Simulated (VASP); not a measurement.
# The cost of calculations on PoO

The system is a crystal of composition PoO. A run at the HSE06 level (4 atoms, 8×8×4 k mesh) needed 95 min in VASP, with 8 MPI ranks on an Intel Xeon 6975P-C (Granite Rapids).

Cell: 4 atoms, space group P6_3/mmc, edges of 3.316, 3.316 and 7.420 Å, angles of 90°, 90° and 120°, 17.67 Å³ per atom. Single points with forces and stress, run with VASP 6.6.1.

| Method | Basis | k mesh | Gap (eV) | Pressure (GPa) | Wall time | Hardware | Notes |
| --- | --- | --- | --- | --- | --- | --- | --- |
| PBE+SOC | PAW (O, Po_d), 600 eV | 12×12×6 | – | 2.3 | 4.9 min | 4 MPI ranks, Intel Xeon Platinum 8488C (Sapphire Rapids) | noncollinear spin; also populations |
| r²SCAN | PAW (O, Po_d), 660 eV | 12×12×6 | none | −2.7 | 13 min | 1 MPI rank, AMD EPYC 7R13 (Zen 3) | no spin polarisation; also fields on a grid |
| HSE06 | PAW (O, Po_d), 640 eV | 8×8×4 | none | −5.7 | 95 min | 8 MPI ranks, Intel Xeon 6975P-C (Granite Rapids) | no spin polarisation |

No ratio to PBE+SOC is drawn for r²SCAN or HSE06, since the runs differ in hardware and settings. The times of r²SCAN and HSE06 include a first step with PBE, which took 3.9 min and 21 s. A busy host probably lengthened the run of PBE+SOC.

Each step of the HSE06 run was launched with `mpirun -np 8 vasp_std > vasp.out`.

Each time is the wall time of a single run on a shared host, where other jobs can slow it. Results belong to these settings; their convergence is not shown here.
